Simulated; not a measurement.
# Timings for CH6BSi: PBE, CCSD(T) and more

CH6BSi has 9 atoms, and is taken here with a charge of +1 and with spin multiplicity 1. A run at the CCSD(T)/def2-TZVPP level (188 basis functions) finished in 25 s, on 2 threads of an Arm Neoverse V2. Every run below took under a minute.

Neighbour distances include: Si–C 1.83 Å, B–Si 2.18 Å, B–C 1.54 Å, Si–H 1.47 Å. Single points, run with an electronic-structure code. Settings: def2-TZVPP (188 functions). Hardware for each run: 2 threads of an Arm Neoverse V2.
- PBE-D4: 1.8 s; energy −355.50307 hartree
- r²SCAN-D4: 3.5 s; energy −355.68631 hartree
- B3LYP-D4: 2.7 s; energy −355.79584 hartree
- PBE0-D4: 2.4 s; energy −355.54924 hartree, HOMO–LUMO gap 6.72 eV
- ωB97M-V: 7.5 s; energy −355.68846 hartree
- CCSD(T) (7 frozen orbitals): 25 s; energy −355.14505 hartree, correlation energy −0.43808 hartree

On like hardware and at like settings, r²SCAN-D4 took about 1.9 times as long as PBE-D4, ωB97M-V about 4.1 times and CCSD(T) about 14 times.

The CCSD(T) run was launched with `dft run in.yaml --threads 2 --pin off --events-out ev --progress --plain --max-ram 4352MiB`.

Each time is the wall time of a single run on a host shared with other jobs, which makes it rough. The times of the program are those of a development build of December 2026. Unless noted, its times include a search for a lower state from other starts. Results belong to these settings; their convergence is not shown here.
